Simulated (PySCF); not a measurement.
# C3H2N3: results and run times by method

C3H2N3 (SMILES C1=NC=NC=[N+]=1) has 8 atoms, and is taken here with a charge of +1 and with spin multiplicity 1. A run at the PBE0-D3(BJ)/def2-TZVP level (198 basis functions) finished in 6.7 s in PySCF, on 1 thread of an Arm Neoverse V1. Every run below took under a minute.

Neighbour distances: C–N 1.23 to 1.39 Å, C–H 1.10 Å. Single points, run with PySCF 2.14.0 (with in-house routines). Settings: def2-TZVP (198 functions); density fitting. Each run used 1 thread of an Arm Neoverse V1.

| Method | Energy (hartree) | HOMO–LUMO gap (eV) | Wall time |
| --- | --- | --- | --- |
| PBE-D3(BJ) | −279.17783 | 3.51 | 17 s |
| PBE0-D3(BJ) | −279.16588 | 5.77 | 6.7 s |

At the same numerical settings on the same kind of machine, PBE0-D3(BJ) took about 0.40 times as long as PBE-D3(BJ). A ratio under one can come from fewer iterations or a quieter host.

Each time is the wall time of a single run on a host shared with other jobs, which makes it rough. The results hold for the settings shown, and need not be converged.
